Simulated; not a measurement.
# CH3BN: results and run times by method

CH3BN has 6 atoms, and is taken here with a charge of +1 and with spin multiplicity 1. A run at the CCSD(T)/def2-TZVPP level (135 basis functions) finished in 4.3 s, on 2 threads of an Intel Xeon Platinum 8581C (Emerald Rapids).

Neighbour distances: C–N 1.25 Å, B–C 1.39 Å, N–H 1.02 Å, B–H 1.17 Å. Single points, computed with an electronic-structure code. Settings: def2-TZVPP (135 functions). Each run used 2 threads of an Intel Xeon Platinum 8581C (Emerald Rapids).

| Method | Energy (hartree) | Correlation energy (hartree) | HOMO–LUMO gap (eV) | Wall time | Notes |
| --- | --- | --- | --- | --- | --- |
| PBE-D4 | −119.00561 | – | – | 0.60 s |  |
| r²SCAN-D4 | −119.08734 | – | – | 0.90 s |  |
| B3LYP-D4 | −119.17671 | – | – | 0.70 s |  |
| PBE0-D4 | −119.01331 | – | 3.39 | 0.60 s |  |
| ωB97M-V | −119.11496 | – | – | 1.9 s |  |
| CCSD(T) | −118.89990 | −0.46545 | – | 4.3 s | 3 frozen orbitals |

With matching settings and hardware, CCSD(T) took about 2.3 times as long as ωB97M-V.

The CCSD(T) run was launched with `dft run in.yaml --threads 2 --pin off --events-out ev --progress --plain --max-ram 4352MiB`.

Times are wall-clock times, each measured once on a shared host, where other jobs can slow it. The times of the program are those of a development build of December 2026. Unless noted, its times include a search for a lower state from other starts. Results belong to these settings; their convergence is not shown here.
